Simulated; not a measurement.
# Ga24N24H2O: results and run times by method

The system is a slab of composition Ga24N24H2O. A run at the HSE06-D3(BJ) level (51 atoms, 1×1×1 k mesh) needed 7.2 s, on one NVIDIA H100 GPU and 4 threads of an AMD EPYC 7R13 (Zen 3).

Cell: 51 atoms, edges of 9.567, 10.370 and 19.182 Å, angles of 90°. Single points, run with an electronic-structure code. Settings: a 1×1×1 k mesh; no spin polarisation. Each one ran with one NVIDIA H100 GPU and 4 threads of an AMD EPYC 7R13 (Zen 3).
- PBE-D3(BJ) (plane waves to 420 eV with PAW; also forces): 1.8 s; gap 0.76 eV, largest force 2.461 eV/Å
- revPBE-D3(BJ) (plane waves to 420 eV with PAW; also forces): 1.8 s; gap 0.79 eV, largest force 2.416 eV/Å
- r²SCAN+rVV10 (plane waves to 500 eV with PAW; also forces): 8.0 s; gap 0.99 eV, largest force 2.866 eV/Å
- HSE06-D3(BJ) (plane waves to 420 eV with PAW): 7.2 s; gap 1.77 eV

No ratio to PBE-D3(BJ) is drawn for r²SCAN+rVV10 or HSE06-D3(BJ), since the runs differ in settings. The gap is 1.01 eV wider with HSE06-D3(BJ) than with PBE-D3(BJ). The forces show that the atoms are well away from equilibrium.

Times are wall-clock times, each measured once on a host shared with other jobs, which makes it rough. Other jobs may have used the GPU too. The program was a development build of December 2026, and later builds may differ in speed. Gaps lie between the cell's highest filled and lowest empty level on the k mesh. Results belong to these settings; their convergence is not shown here.
